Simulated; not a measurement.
Sn7O16: results and run times by method

The system is a supercell of composition Sn7O16 with a charge of −1 per cell. A run at the HSE06 level (23 atoms, 1×1×1 shifted k mesh) finished in 2.0 min, on one NVIDIA H100 GPU and 2 threads of an AMD EPYC 7R13 (Zen 3), building on an earlier run. Every run below took under five minutes.

Cell: 23 atoms, edges of 6.827, 6.827 and 6.476 Å, angles of 90°, 13.12 Å³ per atom. Single points with forces, computed with an electronic-structure code. Settings: a 1×1×1 shifted k mesh; spin-polarised; total moment held. Hardware for each run: one NVIDIA H100 GPU and 2 threads of an AMD EPYC 7R13 (Zen 3).

Method  Basis                         Gap (eV)  Largest force (eV/Å)  Net moment (μB)  Wall time  Notes
PBE     PAW (an earlier set), 550 eV  0.25      0.020                 3.00             6.3 s
r²SCAN  PAW (an earlier set), 500 eV  0.23      0.545                 3.00             15 s
HSE06   PAW (an earlier set), 420 eV  1.00      0.825                 3.00             2.0 min    started from an earlier run; also populations, field gradients and analysis of states

No ratio to PBE is drawn for r²SCAN or HSE06, since the runs differ in settings. At one k point in this cell, the results of HSE06 may be off.

Times are wall-clock times, each measured once on a host shared with other jobs, which makes it rough. Other jobs may have used the GPU too. The program was a development build of December 2026, and later builds may differ in speed. With spin, its times can include a search for a lower state. Gaps lie between the cell's highest filled and lowest empty level on the k mesh. The 1×1×1 mesh is coarse, and a denser one would cost more. The results hold for the settings shown, and need not be converged.
